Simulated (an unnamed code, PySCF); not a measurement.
# C4H7 at 7 levels of theory: results, times and hardware

C4H7 (SMILES [CH2+]C=CC) has 11 atoms, and is taken here with a charge of +1 and with spin multiplicity 1. A run at the CCSD(T)/def2-SVP level (91 basis functions) needed 12 s in the unnamed code, on 2 threads of an AMD EPYC (Zen 3).

Neighbour distances: C–C 1.37 to 1.46 Å, C–H 1.09 to 1.11 Å. Single points, computed with the unnamed code. Each run used 2 threads of an AMD EPYC (Zen 3).

| Method | Basis | Energy (hartree) | Correlation energy (hartree) | HOMO–LUMO gap (eV) | Wall time | Notes |
| --- | --- | --- | --- | --- | --- | --- |
| PBE0 | def2-TZVPD (211 functions) | −156.15880 | – | 5.34 | 14 s | also forces |
| MP2 | def2-TZVPP (222 functions) | −155.93085 | −0.62660 | – | 12 s | 4 frozen orbitals |
| CCSD(T) | def2-SVP (91 functions) | −155.71969 | −0.58755 | – | 12 s | 4 frozen orbitals |

No ratio to PBE0/def2-TZVPD is drawn for MP2/def2-TZVPP or CCSD(T)/def2-SVP, since the runs differ in settings.

Another geometry was used too. Neighbour distances: C–C 1.37 to 1.45 Å, C–H 1.09 to 1.11 Å. Single points, computed with PySCF 2.14.0 (with in-house routines). Settings: def2-TZVP (166 functions); density fitting. Hardware for each run: 1 thread of an Intel Xeon Platinum 8375C (Ice Lake).

| Method | Energy (hartree) | HOMO–LUMO gap (eV) |
| --- | --- | --- |
| PBE-D3(BJ) | −156.14992 | 3.55 |
| TPSS-D3(BJ) | −156.40719 | 3.71 |
| HF | −155.30746 | 11.71 |
| PBE0-D3(BJ) | −156.16957 | 5.52 |

No ratio to PBE-D3(BJ) is drawn for TPSS-D3(BJ) or PBE0-D3(BJ), because of different settings or possibly different loads on the hosts.

The CCSD(T)/def2-SVP run was launched with `dft run input.yaml --threads 2 --pin off --max-ram 4350MiB --events-out events.jsonl --progress --plain --runs-dir runs`.

Each time is the wall time of a single run on a shared host, where other jobs can slow it. The unnamed code was a development build of December 2026, and later builds may differ in speed. Unless noted, its times include a search for a lower state from other starts. Results belong to these settings; their convergence is not shown here.
